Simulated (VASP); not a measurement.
# What PBE and r²SCAN cost for Cr4GeS2

The system is a crystal of composition Cr4GeS2. A run at the r²SCAN level (7 atoms, 10×10×4 k mesh) finished in 40 min in VASP, with 1 MPI rank on an AMD EPYC (Zen 5).

Cell: 7 atoms, space group P4/mmm, edges of 3.551, 3.551 and 8.348 Å, angles of 90°, 15.03 Å³ per atom. Single points with forces, stress and populations, computed with VASP 6.6.1. Settings: a 10×10×4 k mesh; spin-polarised.

| Method | Basis | Gap (eV) | Pressure (GPa) | Largest force (eV/Å) | Net moment (μB) | Wall time | Hardware | Notes |
| --- | --- | --- | --- | --- | --- | --- | --- | --- |
| PBE | PAW (Cr_pv, Ge_d, S), 500 eV | none | 0.0 | 0.013 | 4.86 | 12 min | 1 MPI rank, Intel Xeon | also fields on a grid |
| r²SCAN | PAW (Cr_pv, Ge_d, S), 550 eV | none | 3.7 | 0.605 | 4.79 | 40 min | 1 MPI rank, AMD EPYC (Zen 5) |  |

No ratio is drawn from the two times, since the runs differ in hardware and settings. The time of r²SCAN includes a first step with PBE, which took 9.7 min.

Each step of the r²SCAN run was launched with `mpirun -np 1 vasp_std > vasp.out`.

Each time is the wall time of a single run on a shared host, where other jobs can slow it. The results hold for the settings shown, and need not be converged.
